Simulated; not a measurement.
# Timings for CH5Cl2NSi: PBE, CCSD(T) and more

CH5Cl2NSi has 10 atoms, and is taken here with a charge of +1 and with spin multiplicity 2. A run at the CCSD(T)/def2-SVP level (107 basis functions) needed 8.7 min, on 1 thread of an Arm Neoverse N1.

Neighbour distances include: Si–Cl 2.07 Å, C–Cl 1.79 Å, Si–N 1.70 Å, Si–C 1.88 Å. Single points, run with an electronic-structure code. Settings: unrestricted. Each run used 1 thread of an Arm Neoverse N1.

| Method | Basis | Energy (hartree) | Correlation energy (hartree) | Wall time | Notes |
| --- | --- | --- | --- | --- | --- |
| BLYP | def2-SVP (107 functions) | −1304.98395 | – | 61 s |  |
| PBE | def2-SVP (107 functions) | −1304.39338 | – | 58 s |  |
| HF | def2-SVP (107 functions) | −1302.45937 | – | 57 s |  |
| B3LYP | 6-31G* (97 functions) | −1305.47483 | – | 99 s |  |
| MP2 | def2-SVP (107 functions) | −1303.09071 | −0.63134 | 69 s | 17 frozen orbitals |
| CCSD(T) | def2-SVP (107 functions) | −1303.17506 | −0.71569 | 8.7 min | 17 frozen orbitals |

No ratio to PBE/def2-SVP is drawn for B3LYP/6-31G*, MP2/def2-SVP or CCSD(T)/def2-SVP, because of different settings or searches for a lower state. MP2/def2-SVP gives 88 % of the correlation energy of CCSD(T)/def2-SVP.

The CCSD(T)/def2-SVP run was launched with `dft run input.yaml --threads 1 --pin off --max-ram 2610MiB --events-out events.jsonl --progress --plain --runs-dir runs`.

Each time is the wall time of a single run on a shared host, where other jobs can slow it. The times of the program are those of a development build of December 2026. Unless noted, its times include a search for a lower state from other starts. Results belong to these settings; their convergence is not shown here.
